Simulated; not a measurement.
# What PBE and CCSD(T) cost for B3H2

B3H2 has 5 atoms, and is taken here as neutral and with spin multiplicity 2. A run at the CCSD(T)/def2-TZVPP level (121 basis functions) finished in 20 s, on 4 threads of an Arm Neoverse N1, building on an earlier run.

Neighbour distances: B–B 1.52 Å, B–H 1.18 Å. Single points, computed with an electronic-structure code. Settings: unrestricted; no search from other starts; started from an earlier run. Each one ran with 4 threads of an Arm Neoverse N1.

| Method | Basis | Energy (hartree) | Correlation energy (hartree) | Wall time | Notes |
| --- | --- | --- | --- | --- | --- |
| BLYP-D4 | def2-TZVP (105 functions) | −75.57143 | – | 3.8 s |  |
| PBE-D4 | def2-TZVP (105 functions) | −75.46640 | – | 11 s | also forces |
| r²SCAN-D4 | def2-TZVP (105 functions) | −75.53955 | – | 17 s |  |
| LC-ωPBE | def2-TZVP (105 functions) | −75.49816 | – | 5.5 s |  |
| PBE0-D4 | def2-TZVP (105 functions) | −75.47861 | – | 4.5 s |  |
| CCSD(T) | def2-TZVPP (121 functions) | −75.37309 | −0.29658 | 20 s | 3 frozen orbitals |

No ratio to PBE-D4/def2-TZVP is drawn for the higher levels, since the runs differ in settings. ⟨S²⟩ of the unrestricted determinant reaches 1.38, against 0.75 for a pure spin state. The T1 diagnostic reaches 0.082, so coupled cluster is less dependable here than usual.

The CCSD(T)/def2-TZVPP run was launched with `dft run in.yaml --threads 4 --pin off --events-out ev --progress --plain --max-ram 3916MiB`.

Each time is the wall time of a single run on a host shared with other jobs, which makes it rough. The times of the program are those of a development build of December 2026. The results hold for the settings shown, and need not be converged.
